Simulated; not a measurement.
# What PBEsol and r²SCAN cost for Sn5Se8

The system is a slab of composition Sn5Se8. A run at the r²SCAN level (13 atoms, 9×4×1 k mesh) needed 95 s, on 2 threads of an AMD EPYC 9R45 (Zen 5). Every run below took under five minutes.

Cell: 13 atoms, edges of 3.819, 9.029 and 24.005 Å, angles of 90°. Single points with forces and stress, computed with an electronic-structure code. Settings: a 9×4×1 k mesh; no spin polarisation. Hardware for each run: 2 threads of an AMD EPYC 9R45 (Zen 5).

| Method | Basis | Gap (eV) | Largest force (eV/Å) | Wall time | Notes |
| --- | --- | --- | --- | --- | --- |
| PBEsol | PAW, 420 eV | none | 1.201 | 40 s |  |
| r²SCAN | PAW, 500 eV | none | 1.350 | 95 s | also fields on a grid |

No cost ratio is given, since the runs differ in settings. The forces show that the atoms are well away from equilibrium.

The r²SCAN run was launched with `dft run input.yaml --threads 2 --pin off --max-ram 5120MiB --backend cpu --events-out ev --progress --plain --runs-dir out`.

Each time is the wall time of a single run on a shared host, where other jobs can slow it. The program was a development build of December 2026, and later builds may differ in speed. Results belong to these settings; their convergence is not shown here.
